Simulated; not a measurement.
# The cost of calculations on CH8AlFN2

CH8AlFN2 (SMILES C[NH2+][AlH-]([NH2])[F]) has 13 atoms, and is taken here as neutral and with spin multiplicity 1. A run at the CCSD(T)/def2-SVP level (114 basis functions) took 15 s, on 2 threads of an Arm Neoverse V1. Every run below took under a minute.

Neighbour distances include: Al–F 1.69 Å, Al–N 1.80 to 2.05 Å, C–N 1.47 Å, Al–H 1.60 Å. Single points, computed with an electronic-structure code. Hardware for each run: 2 threads of an Arm Neoverse V1.
- PBE0 (def2-SVPD, 171 functions; also forces): 6.3 s; energy −494.20569 hartree, HOMO–LUMO gap 6.66 eV, dipole 4.89 D
- MP2 (def2-TZVPP, 278 functions; 9 frozen orbitals): 8.4 s; energy −494.00683 hartree, correlation energy −0.96065 hartree
- CCSD(T) (def2-SVP, 114 functions; 9 frozen orbitals): 15 s; energy −493.47840 hartree, correlation energy −0.82291 hartree

No ratio to PBE0/def2-SVPD is drawn for MP2/def2-TZVPP or CCSD(T)/def2-SVP, since the runs differ in settings.

Another geometry was used too. Neighbour distances include: Al–F 1.67 Å, Al–N 1.79 to 2.07 Å, C–N 1.46 Å, Al–H 1.53 Å. Single point, run with an electronic-structure code. Settings: def2-SVP (114 functions); no search from other starts. r²SCAN-D4 took 2.8 s on 2 threads of an Arm Neoverse V1. Result: energy −494.40459 hartree.

The CCSD(T)/def2-SVP run was launched with `dft run input.yaml --threads 2 --pin off --max-ram 4350MiB --events-out events.jsonl --progress --plain --runs-dir runs`.

Times are wall-clock times, each measured once on a host shared with other jobs, which makes it rough. The times of the program are those of a development build of December 2026. Unless noted, its times include a search for a lower state from other starts. The results hold for the settings shown, and need not be converged.
